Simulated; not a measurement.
# What r²SCAN and CCSD(T) cost for CH6ClNOSi2

CH6ClNOSi2 (SMILES O=C[SiH](Cl)N[SiH3]) has 12 atoms, and is taken here as neutral and with spin multiplicity 1. A run at the CCSD(T)/def2-SVP level (126 basis functions) took 49 s, on 2 threads of an Intel Xeon at 2.5 GHz (Skylake/Cascade Lake). Every run below took under a minute.

Neighbour distances include: Si–Cl 2.09 Å, Si–N 1.71 to 1.75 Å, Si–C 1.93 Å, C–O 1.21 Å. Single points, run with an electronic-structure code. Hardware for each run: 2 threads of an Intel Xeon at 2.5 GHz (Skylake/Cascade Lake).

| Method | Basis | Energy (hartree) | Correlation energy (hartree) | Wall time | Notes |
| --- | --- | --- | --- | --- | --- |
| MP2 | def2-TZVPP (303 functions) | −1209.26425 | −1.02516 | 45 s | 18 frozen orbitals |
| CCSD(T) | def2-SVP (126 functions) | −1208.55155 | −0.88616 | 49 s | 18 frozen orbitals |

No cost ratio is given, since the runs differ in settings.

Another geometry was used too. Neighbour distances include: Si–Cl 2.01 Å, Si–N 1.71 to 1.75 Å, Si–C 1.92 Å, C–O 1.20 Å. Single point, run with an electronic-structure code. Settings: def2-SVP (126 functions); no search from other starts. r²SCAN-D4 took 8.1 s on 2 threads of an Intel Xeon at 2.5 GHz (Skylake/Cascade Lake). Result: energy −1210.31824 hartree, HOMO–LUMO gap 3.30 eV.

The CCSD(T)/def2-SVP run was launched with `dft run input.yaml --threads 2 --pin off --max-ram 5220MiB --events-out events.jsonl --progress --plain --runs-dir runs`.

Times are wall-clock times, each measured once on a host shared with other jobs, which makes it rough. The program was a development build of December 2026, and later builds may differ in speed. Unless noted, its times include a search for a lower state from other starts. The results hold for the settings shown, and need not be converged.
